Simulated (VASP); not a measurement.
The cost of calculations on Ba4Te4

The system is a slab of composition Ba4Te4. A run at the r²SCAN-D4 level (8 atoms, 3×3×1 k mesh) took 11 min in VASP, with 1 MPI rank on an Intel Xeon Platinum 8375C (Ice Lake).

Cell: 8 atoms, edges of 4.909, 4.909 and 25.414 Å, angles of 90°. Single point with forces, stress and fields on a grid, run with VASP 6.6.1. Settings: plane waves to 520 eV with PAW (Ba_sv, Te); a 6×6×1 k mesh; no spin polarisation. PBEsol took 8.1 min with 1 MPI rank on an AMD EPYC 7R43 (Zen 3). Result: gap 1.42 eV, largest force 0.027 eV/Å.

Another structure of this composition: 8 atoms, edges of 6.028, 4.262 and 21.042 Å, angles of 90°. Single point with forces, stress and fields on a grid, computed with VASP 6.6.1. Settings: plane waves to 440 eV with PAW (Ba_sv, Te); a 3×3×1 k mesh; no spin polarisation. r²SCAN-D4 took 11 min with 1 MPI rank on an Intel Xeon Platinum 8375C (Ice Lake). Result: gap 0.91 eV, largest force 0.394 eV/Å.

The time of r²SCAN-D4 includes a first step with PBE, which took 2.7 min.

Each step of the r²SCAN-D4 run was launched with:
    mpirun -np 1 vasp_std > vasp.out

Each time is the wall time of a single run on a shared host, where other jobs can slow it. Gaps lie between the cell's highest filled and lowest empty level on the k mesh. The results hold for the settings shown, and need not be converged.
